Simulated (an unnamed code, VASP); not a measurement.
# Eu2SeS: results and run times by method

The system is a crystal of composition Eu2SeS. A run at the PBE0 level (4 atoms, 4×4×4 k mesh) took 1.9 min in the unnamed code, on 4 threads of an Arm Neoverse V1, building on an earlier run.

Cell: 4 atoms, space group R-3m, edges of 7.367 Å, angles of 33.5°, 27.16 Å³ per atom. Single points with forces, stress, populations and fields on a grid, run with the unnamed code. Settings: plane waves to 420 eV with PAW; a 4×4×4 k mesh; spin-polarised. Each run used 4 threads of an Arm Neoverse V1.

| Method | Gap (eV) | Pressure (GPa) | Largest force (eV/Å) | Net moment (μB) | Wall time | Notes |
| --- | --- | --- | --- | --- | --- | --- |
| PBE | none | −0.8 | 0.053 | 13.91 | 5.1 s |  |
| PBE0 | 1.29 | 2.1 | 0.005 | 14.00 | 1.9 min | started from an earlier run; also DOS |

No ratio is drawn from the two times, since the runs differ in settings. PBE0 gives a gap of 1.29 eV where PBE gives none.

Another cell: 4 atoms, space group R-3m, edges of 7.449 Å, angles of 33.5°, 28.09 Å³ per atom. Single point with forces, stress and populations, run with VASP 6.6.1. Settings: plane waves to 800 eV with PAW (Eu, S, Se); a 6×6×6 k mesh; spin-polarised; r²SCAN+rVV10+U (U = 4 eV on Eu) with 1 MPI rank on an AMD EPYC 7R13 (Zen 3). Result: gap 0.22 eV, pressure −0.9 GPa, net moment 14.00 μB.

r²SCAN+rVV10+U includes a first step with PBE.

The PBE0 run was launched with `dft run input.yaml --threads 4 --pin off --max-ram 6144MiB --backend cpu --events-out ev --progress --plain --runs-dir out`.

Times are wall-clock times, each measured once on a host shared with other jobs, which makes it rough. The unnamed code was a development build of December 2026, and later builds may differ in speed. With spin, its times can include a search for a lower state. Gaps are read on the k mesh, which can miss the band edges. The results hold for the settings shown, and need not be converged.
